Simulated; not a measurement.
# What PBE and CCSDT(Q) cost for ZrCl2

ZrCl2 has 3 atoms, and is taken here with a charge of +1 and with spin multiplicity 4, which need not be its ground state. A run at the CCSDT(Q)/def2-SVP level (67 basis functions) took 27 s, on one NVIDIA H100 GPU and 2 threads of an AMD EPYC 7R13 (Zen 3). Every run below took under five minutes.

Neighbour distances: Zr–Cl 2.54 Å. Single points, computed with an electronic-structure code. Settings: def2-SVP (67 functions); unrestricted; core potential.

| Method | Energy (hartree) | Correlation energy (hartree) | Wall time | Hardware | Notes |
| --- | --- | --- | --- | --- | --- |
| PBE | −966.48170 | – | 19 s | 1 thread, AMD EPYC 7R13 (Zen 3) |  |
| r²SCAN | −966.81479 | – | 58 s | 1 thread, AMD EPYC 7R13 (Zen 3) |  |
| HF | −964.99863 | – | 15 s | 1 thread, AMD EPYC 7R13 (Zen 3) |  |
| B3LYP | −966.88902 | – | 15 s | 1 thread, AMD EPYC 7R13 (Zen 3) |  |
| PBE0 | −966.53335 | – | 17 s | 1 thread, AMD EPYC 7R13 (Zen 3) |  |
| ωB97M-V | −966.71977 | – | 73 s | 1 thread, AMD EPYC 7R13 (Zen 3) |  |
| B2PLYP | −966.39328 | – | 35 s | 1 thread, AMD EPYC 7R13 (Zen 3) | 14 frozen orbitals |
| RPA@PBE | −965.48745 | −0.53496 | 22 s | 1 thread, AMD EPYC 7R13 (Zen 3) | 14 frozen orbitals |
| CCSD(T) | −965.32924 | −0.33061 | 88 s | 1 thread, AMD EPYC 7R13 (Zen 3) | 14 frozen orbitals |
| CCSDT(Q) | −965.33162 | −0.33299 | 27 s | 1 × NVIDIA H100 + 2 threads, AMD EPYC 7R13 (Zen 3) | 14 frozen orbitals |

No ratio to PBE is drawn for the higher levels, because of different hardware or searches for a lower state. CCSDT(Q) lies 2.38 millihartree below CCSD(T).

The CCSDT(Q) run was launched with `dft run in.yaml --threads 2 --pin off --events-out ev --progress --plain --max-ram 24576MiB --backend cuda --devices 0, --max-vram 18GiB`.

Each time is the wall time of a single run on a host shared with other jobs, which makes it rough. Other jobs may have used the GPU too. The program was a development build of December 2026, and later builds may differ in speed. Unless noted, its times include a search for a lower state from other starts. Results belong to these settings; their convergence is not shown here.
